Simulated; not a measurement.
# How long does CCSD(T) take for CH11BSi3?

CH11BSi3 (SMILES B[SiH]([SiH3])[SiH2]C) has 16 atoms, and is taken here as neutral and with spin multiplicity 1. A run at the CCSD(T)/def2-SVP level (137 basis functions) finished in 22 s, on 2 threads of an Intel Xeon Platinum 8259CL (Cascade Lake). Every run below took under a minute.

Neighbour distances include: Si–Si 2.36 to 2.37 Å, Si–C 1.90 Å, B–Si 1.99 Å, Si–H 1.51 Å. Single points, run with an electronic-structure code. Each run used 2 threads of an Intel Xeon Platinum 8259CL (Cascade Lake).

| Method | Basis | Energy (hartree) | Correlation energy (hartree) | Wall time | Notes |
| --- | --- | --- | --- | --- | --- |
| MP2 | def2-TZVPP (342 functions) | −936.43865 | −0.66138 | 18 s | 17 frozen orbitals |
| CCSD(T) | def2-SVP (137 functions) | −936.04690 | −0.64624 | 22 s | 17 frozen orbitals |

No cost ratio is given, since the runs differ in settings.

Another geometry was used too. Neighbour distances include: Si–Si 2.34 Å, Si–C 1.90 Å, B–Si 1.93 Å, Si–H 1.47 to 1.49 Å. Single point, computed with an electronic-structure code. Settings: def2-SVP (137 functions); no search from other starts. r²SCAN-D4 took 4.2 s on 2 threads of an Intel Xeon Platinum 8259CL (Cascade Lake). Result: energy −937.56024 hartree, HOMO–LUMO gap 3.98 eV.

The CCSD(T)/def2-SVP run was launched with `dft run input.yaml --threads 2 --pin off --max-ram 5220MiB --events-out events.jsonl --progress --plain --runs-dir runs`.

Times are wall-clock times, each measured once on a host shared with other jobs, which makes it rough. The program was a development build of December 2026, and later builds may differ in speed. Unless noted, its times include a search for a lower state from other starts. Results belong to these settings; their convergence is not shown here.
